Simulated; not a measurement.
How long does PBE0 take for C4H10F3InO?

C4H10F3InO has 19 atoms, and is taken here as neutral and with spin multiplicity 3, which need not be its ground state. A run at the PBE0-D4/def2-TZVP level (358 basis functions) finished in 7.5 s, on one NVIDIA H100 GPU and 2 threads of an AMD EPYC 7R13 (Zen 3). Every run below took under ten seconds.

Neighbour distances include: In–F 1.98 Å, In–O 2.27 Å, C–O 1.46 Å, C–C 1.52 Å. Single points, run with an electronic-structure code. Settings: def2-TZVP (358 functions); unrestricted; no search from other starts; core potential. Hardware for each run: one NVIDIA H100 GPU and 2 threads of an AMD EPYC 7R13 (Zen 3).

Method     Energy (hartree)  Wall time  Notes
PBE-D4     −722.91650        5.5 s      started from an earlier run
r²SCAN-D4  −723.29239        9.5 s      started from an earlier run
PBE0-D4    −722.89610        7.5 s

No ratio to PBE-D4 is drawn for r²SCAN-D4 or PBE0-D4, because of different settings or a start from an earlier run.

The PBE0-D4 run was launched with:
    dft run in.yaml --threads 2 --pin off --events-out ev --progress --plain --max-ram 31744MiB --backend cuda --devices 0, --max-vram 18GiB

Each time is the wall time of a single run on a shared host, where other jobs can slow it. Other jobs may have used the GPU too. The program was a development build of December 2026, and later builds may differ in speed. Results belong to these settings; their convergence is not shown here.
